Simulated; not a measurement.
# The cost of calculations on C2H7InO2S

C2H7InO2S has 13 atoms, and is taken here with a charge of +1 and with spin multiplicity 2. A run at the CCSD(T)/def2-TZVPP level (314 basis functions) finished in 53 s, on one NVIDIA H100 GPU and 2 threads of an AMD EPYC 7R13 (Zen 3).

Neighbour distances include: In–S 2.36 Å, In–O 1.97 to 1.98 Å, C–O 1.40 to 1.41 Å, S–H 1.35 Å. Single points, run with an electronic-structure code. Settings: unrestricted; core potential. Hardware for each run: one NVIDIA H100 GPU and 2 threads of an AMD EPYC 7R13 (Zen 3).

| Method | Basis | Energy (hartree) | Correlation energy (hartree) | Wall time | Notes |
| --- | --- | --- | --- | --- | --- |
| PBE-D4 | def2-TZVPP (314 functions) | −818.59226 | – | 16 s |  |
| r²SCAN-D4 | def2-TZVPP (314 functions) | −818.93875 | – | 30 s |  |
| B3LYP-D4 | def2-TZVPP (314 functions) | −819.10764 | – | 18 s |  |
| PBE0-D4 | def2-TZVPP (314 functions) | −818.60782 | – | 14 s |  |
| ωB97M-V | def2-TZVPP (314 functions) | −818.81670 | – | 17 s |  |
| B2PLYP | def2-TZVPP (314 functions) | −818.47320 | – | 13 s | 13 frozen orbitals |
| MP2 | def2-QZVPP (590 functions) | −817.61774 | −1.48445 | 26 s | 13 frozen orbitals |
| CCSD(T) | def2-TZVPP (314 functions) | −817.43383 | −1.32476 | 53 s | 13 frozen orbitals |

No ratio to PBE-D4/def2-TZVPP is drawn for the higher levels, because of different settings or searches for a lower state. A busy host probably lengthened the run of CCSD(T)/def2-TZVPP.

The CCSD(T)/def2-TZVPP run was launched with `dft run in.yaml --threads 2 --pin off --events-out ev --progress --plain --max-ram 22528MiB --backend cuda --devices 0, --max-vram 18GiB`.

Times are wall-clock times, each measured once on a shared host, where other jobs can slow it. Other jobs may have used the GPU too. The times of the program are those of a development build of December 2026. Unless noted, its times include a search for a lower state from other starts. The results hold for the settings shown, and need not be converged.
